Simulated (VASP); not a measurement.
Timings for BeSi10O24: PBE and PBE0

The system is a supercell of composition BeSi10O24 with a charge of −4 per cell. A run at the PBE0 level (35 atoms, 1×1×1 k mesh) finished in 6.7 min in VASP, with 1 MPI rank on an Intel Xeon. Every run below took under ten minutes.

Cell: 35 atoms, edges of 7.454, 7.454 and 10.042 Å, angles of 70.3°, 70.3° and 71.4°, 13.75 Å³ per atom. Single points with forces and stress, run with VASP 6.6.1. Settings: plane waves to 520 eV with PAW (Be, O, Si); a 1×1×1 k mesh; no spin polarisation. Each run used 1 MPI rank on an Intel Xeon.

Method  Largest force (eV/Å)  Wall time  Notes
PBE     0.184                 2.4 min
PBE0    1.045                 6.7 min    PRECFOCK = Fast

With matching settings and hardware, PBE0 took about 2.7 times as long as PBE. The time of PBE0 includes a first step with PBE, which took 2.1 min.

Each step of the PBE0 run was launched with:
    mpirun -np 1 vasp_gam > vasp.out

Times are wall-clock times, each measured once on a host shared with other jobs, which makes it rough. The 1×1×1 mesh is coarse, and a denser one would cost more. The results hold for the settings shown, and need not be converged.
